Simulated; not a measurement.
How long does CCSD(T) take for LiAlClF?

LiAlClF has 4 atoms, and is taken here as neutral and with spin multiplicity 1. A run at the CCSD(T)/def2-TZVPP level (134 basis functions) needed 3.4 s, on 2 threads of an AMD EPYC 9R45 (Zen 5). Every run below took under ten seconds.

Neighbour distances: Al–Cl 2.15 Å, Al–F 1.81 Å, Li–Al 2.50 Å, Li–F 1.73 Å. Single points, run with an electronic-structure code. Settings: def2-TZVPP (134 functions). Each one ran with 2 threads of an AMD EPYC 9R45 (Zen 5).

Method     Energy (hartree)  Correlation energy (hartree)  HOMO–LUMO gap (eV)  Wall time  Notes
PBE-D4     −809.77805        –                             –                   0.50 s
r²SCAN-D4  −810.11330        –                             –                   1.0 s
B3LYP-D4   −810.26678        –                             –                   0.65 s
PBE0-D4    −809.83795        –                             4.05                0.65 s
ωB97M-V    −810.15318        –                             –                   1.8 s
CCSD(T)    −809.12794        −0.59847                      –                   3.4 s      11 frozen orbitals

At the same numerical settings on the same kind of machine, ωB97M-V took about 1.8 times as long as r²SCAN-D4, and CCSD(T) about 3.4 times. No ratio to r²SCAN-D4 is drawn for B3LYP-D4 or PBE0-D4, because of a very short run.

The CCSD(T) run was launched with:
    dft run in.yaml --threads 2 --pin off --events-out ev --progress --plain --max-ram 4352MiB

Each time is the wall time of a single run on a host shared with other jobs, which makes it rough. The times of the program are those of a development build of December 2026. Unless noted, its times include a search for a lower state from other starts. Results belong to these settings; their convergence is not shown here.
